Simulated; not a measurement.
# CH4BGe at 3 levels of theory: results, times and hardware

CH4BGe has 7 atoms, and is taken here with a charge of +1 and with spin multiplicity 1. A run at the CCSD(T)/def2-TZVP level (134 basis functions) took 24 s, on 2 threads of an Intel Xeon at 2.5 GHz (Skylake/Cascade Lake).

Neighbour distances: B–Ge 2.09 Å, B–C 1.56 Å, C–H 1.10 to 1.11 Å, B–H 1.16 Å. Single points, run with an electronic-structure code. Each run used 2 threads of an Intel Xeon at 2.5 GHz (Skylake/Cascade Lake).

| Method | Basis | Energy (hartree) | Wall time | Notes |
| --- | --- | --- | --- | --- |
| r²SCAN-D4 | def2-SVP (80 functions) | −2141.64023 | 2.0 s | no search from other starts |
| HF | STO-3G (32 functions) | −2115.58664 | 0.35 s |  |

No cost ratio is given, since the runs differ in settings.

Another geometry was used too. Neighbour distances: B–Ge 2.09 Å, B–C 1.56 Å, C–H 1.10 to 1.12 Å, B–H 1.18 Å. Single point, run with an electronic-structure code. Settings: def2-TZVP (134 functions). CCSD(T) (11 frozen orbitals) took 24 s on 2 threads of an Intel Xeon at 2.5 GHz (Skylake/Cascade Lake). Result: energy −2140.45852 hartree, correlation energy −0.51436 hartree.

The CCSD(T)/def2-TZVP run was launched with `dft run input.yaml --threads 2 --pin off --max-ram 4350MiB --events-out events.jsonl --progress --plain --runs-dir runs`.

Times are wall-clock times, each measured once on a shared host, where other jobs can slow it. The program was a development build of December 2026, and later builds may differ in speed. Unless noted, its times include a search for a lower state from other starts. Results belong to these settings; their convergence is not shown here.
